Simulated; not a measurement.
# Timings for CaSiN2: PBE, G₀W₀@PBE and more

The system is a crystal of composition CaSiN2. A run at the G₀W₀@PBE level (4 atoms, 6×6×6 k mesh) finished in 26 min, on 2 threads of an AMD EPYC 9R45 (Zen 5).

Cell: 4 atoms, space group R3m, edges of 6.256 Å, angles of 29.2°, 12.91 Å³ per atom. Single points, computed with an electronic-structure code. Settings: no spin polarisation.

| Method | Basis | k mesh | Gap (eV) | Pressure (GPa) | Largest force (eV/Å) | Wall time | Hardware | Notes |
| --- | --- | --- | --- | --- | --- | --- | --- | --- |
| PBE | PAW, 420 eV | 6×6×6 | 1.29 | 3.1 | 0.428 | 0.96 s | 4 threads, Arm Neoverse V1 | also forces and stress |
| r²SCAN | PAW, 500 eV | 10×10×10 | 1.62 | 0.0 | 0.001 | 15 s | 2 threads, Intel Xeon Platinum 8259CL (Cascade Lake) | also forces, stress and bands on a path |
| HSE06 | PAW, 420 eV | 6×6×6 | 2.35 | −0.7 | 0.192 | 3.4 min | 2 threads, Intel Xeon Platinum 8259CL (Cascade Lake) | also forces, stress and bands on a path |
| PBE0 | PAW, 420 eV | 6×6×6 | 3.07 | −0.8 | 0.216 | 3.7 min | 2 threads, Intel Xeon Platinum 8259CL (Cascade Lake) | also forces, stress and bands on a path |
| G₀W₀@HSE06 | PAW, 420 eV | 6×6×6 | 2.79 | – | – | 8.7 min | 2 threads, AMD EPYC 9R45 (Zen 5) | 194 empty bands; screening to 140 eV; contour deformation |
| G₀W₀@PBE | PAW, 420 eV | 6×6×6 | 2.36 | – | – | 26 min | 2 threads, AMD EPYC 9R45 (Zen 5) | 356 empty bands; screening to 210 eV; contour deformation |

No ratio to PBE is drawn for the higher levels, since the runs differ in hardware and settings. The gap is 1.06 eV wider with HSE06 than with PBE. The 2.79 eV of G₀W₀@HSE06 is a quasiparticle gap; its starting point has 2.35 eV.

Starting cell: 4 atoms, space group R3m, edges of 6.290 Å, angles of 29.3°, 13.22 Å³ per atom. Relaxations of cell and atoms, computed with an electronic-structure code. Further output: fields on a grid. Settings: an 8×8×8 k mesh; no spin polarisation. Hardware for each run: 2 threads of an Intel Xeon Platinum 8259CL (Cascade Lake).

| Method | Basis | Relaxed volume (Å³/atom) | Gap (eV) | Wall time |
| --- | --- | --- | --- | --- |
| PBEsol | PAW, 420 eV | 12.80 | 1.28 | 28 s |
| r²SCAN | PAW, 500 eV | 12.91 | 1.62 | 52 s |

No cost ratio is given, since the runs differ in settings.

The G₀W₀@PBE run was launched with `dft run input.yaml --threads 2 --pin off --max-ram 3686MiB --backend cpu --events-out ev --progress --plain --runs-dir out`.

Each time is the wall time of a single run on a host shared with other jobs, which makes it rough. The program was a development build of December 2026, and later builds may differ in speed. Gaps are read on the k mesh, which can miss the band edges. Results belong to these settings; their convergence is not shown here.
